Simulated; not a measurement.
What PBE and CCSD(T) cost for CH5FN2SSi

CH5FN2SSi (SMILES N=C(S)N[SiH2]F) has 11 atoms, and is taken here as neutral and with spin multiplicity 1. A run at the CCSD(T)/def2-TZVPP level (278 basis functions) needed 4.3 min, on 4 threads of an Arm Neoverse V2. Every run below took under five minutes.

Neighbour distances include: Si–F 1.59 Å, C–S 1.78 Å, Si–N 1.73 Å, C–N 1.27 to 1.37 Å. Single points, run with an electronic-structure code. Each one ran with 4 threads of an Arm Neoverse V2.

Method     Basis                       Energy (hartree)  Correlation energy (hartree)  HOMO–LUMO gap (eV)  Dipole (D)  Wall time  Notes
PBE-D4     def2-TZVPP (278 functions)  −937.77939        –                             4.81                2.40        2.6 s      also forces
r²SCAN-D4  def2-TZVPP (278 functions)  −938.19322        –                             5.36                2.44        5.5 s      also forces
B3LYP-D4   def2-TZVPP (278 functions)  −938.42225        –                             6.49                2.57        5.5 s      also forces
PBE0-D4    def2-TZVPP (278 functions)  −937.84319        –                             6.99                –           3.3 s
ωB97X-V    def2-TZVPP (278 functions)  −938.17799        –                             11.47               –           8.5 s
B2PLYP     def2-TZVPP (278 functions)  −937.94934        –                             –                   –           6.5 s      14 frozen orbitals
MP2        def2-QZVPP (518 functions)  −937.03777        −1.20237                      –                   –           24 s       14 frozen orbitals
CCSD(T)    def2-TZVPP (278 functions)  −937.00256        −1.19973                      –                   –           4.3 min    14 frozen orbitals

At the same numerical settings on the same kind of machine, r²SCAN-D4/def2-TZVPP took about 2.2 times as long as PBE-D4/def2-TZVPP, and B3LYP-D4/def2-TZVPP about 2.2 times. No ratio to PBE-D4/def2-TZVPP is drawn for the other higher levels, since the runs differ in settings.

The CCSD(T)/def2-TZVPP run was launched with:
    dft run in.yaml --threads 4 --pin off --events-out ev --progress --plain --max-ram 10444MiB

Each time is the wall time of a single run on a shared host, where other jobs can slow it. The times of the program are those of a development build of December 2026. Unless noted, its times include a search for a lower state from other starts. Results belong to these settings; their convergence is not shown here.
